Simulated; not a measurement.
# How long does r²SCAN take for CH4AlFO?

CH4AlFO has 8 atoms, and is taken here as neutral and with spin multiplicity 1. A run at the r²SCAN-D4/def2-SVP level (80 basis functions) needed 1.3 s, on 2 threads of an Arm Neoverse V1.

Neighbour distances include: Al–F 1.65 Å, Al–O 1.99 Å, Al–C 2.29 Å, C–O 1.14 Å. No bond of normal length joins CH2AlFO, H and H, which come within 0.81 Å. Single points, run with an electronic-structure code. Each one ran with 2 threads of an Arm Neoverse V1.
- r²SCAN-D4 (def2-SVP, 80 functions; no search from other starts): 1.3 s; energy −457.59951 hartree
- HF (STO-3G, 28 functions): 0.10 s; energy −450.53854 hartree

No ratio is drawn from the two times, since the runs differ in settings.

The r²SCAN-D4/def2-SVP run was launched with `dft run input.yaml --threads 2 --pin off --max-ram 4350MiB --events-out events.jsonl --progress --plain --runs-dir runs`.

Times are wall-clock times, each measured once on a shared host, where other jobs can slow it. The times of the program are those of a development build of December 2026. Unless noted, its times include a search for a lower state from other starts. Results belong to these settings; their convergence is not shown here.
